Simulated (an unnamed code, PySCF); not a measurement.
Timings for C4H8O: PBE, CCSD(T) and more

C4H8O (SMILES CC1OC1C) has 13 atoms, and is taken here as neutral and with spin multiplicity 1. A run at the CCSD(T)/def2-TZVPP level (267 basis functions) took 3.2 min in the unnamed code, on 4 threads of an Arm Neoverse V2.

Neighbour distances: C–O 1.42 Å, C–C 1.46 to 1.50 Å, C–H 1.09 Å. Single points, computed with the unnamed code. Hardware for each run: 4 threads of an Arm Neoverse V2.

Method     Basis                       Energy (hartree)  Correlation energy (hartree)  HOMO–LUMO gap (eV)  Dipole (D)  Wall time  Notes
PBE-D4     def2-TZVPP (267 functions)  −232.23236        –                             6.79                1.78        2.4 s      also forces
r²SCAN-D4  def2-TZVPP (267 functions)  −232.38823        –                             8.04                1.87        4.1 s      also forces
B3LYP-D4   def2-TZVPP (267 functions)  −232.54112        –                             8.61                1.94        4.0 s      also forces
PBE0-D4    def2-TZVPP (267 functions)  −232.25552        –                             9.24                –           2.5 s
ωB97X-V    def2-TZVPP (267 functions)  −232.45412        –                             13.55               –           7.0 s
B2PLYP     def2-TZVPP (267 functions)  −232.32100        –                             –                   –           5.0 s      5 frozen orbitals
MP2        def2-QZVPP (525 functions)  −232.03808        −0.98256                      –                   –           26 s       5 frozen orbitals
CCSD(T)    def2-TZVPP (267 functions)  −232.04336        −0.99870                      –                   –           3.2 min    5 frozen orbitals

With matching settings and hardware, r²SCAN-D4/def2-TZVPP took about 1.7 times as long as PBE-D4/def2-TZVPP, and B3LYP-D4/def2-TZVPP about 1.7 times. No ratio to PBE-D4/def2-TZVPP is drawn for the other higher levels, since the runs differ in settings.

Another geometry was used too. Neighbour distances: C–O 1.40 Å, C–C 1.47 to 1.51 Å, C–H 1.09 Å. NMR calculations with field gradients, run with PySCF 2.14.0 (with in-house routines). Settings: density fitting. Each one ran with 1 thread of an Arm Neoverse V2.

Method  Basis                     Mean C shielding (ppm)  Mean H shielding (ppm)  HOMO–LUMO gap (eV)  Notes
revPBE  6-31G* (86 functions)     157.7                   30.84                   8.30                continuum solvent, dimethylsulfoxide
PBE0    pcSseg-1 (125 functions)  150.6                   30.20                   9.43

The CCSD(T)/def2-TZVPP run was launched with:
    dft run in.yaml --threads 4 --pin off --events-out ev --progress --plain --max-ram 10444MiB

Each time is the wall time of a single run on a shared host, where other jobs can slow it. The unnamed code was a development build of December 2026, and later builds may differ in speed. Unless noted, its times include a search for a lower state from other starts. Results belong to these settings; their convergence is not shown here.
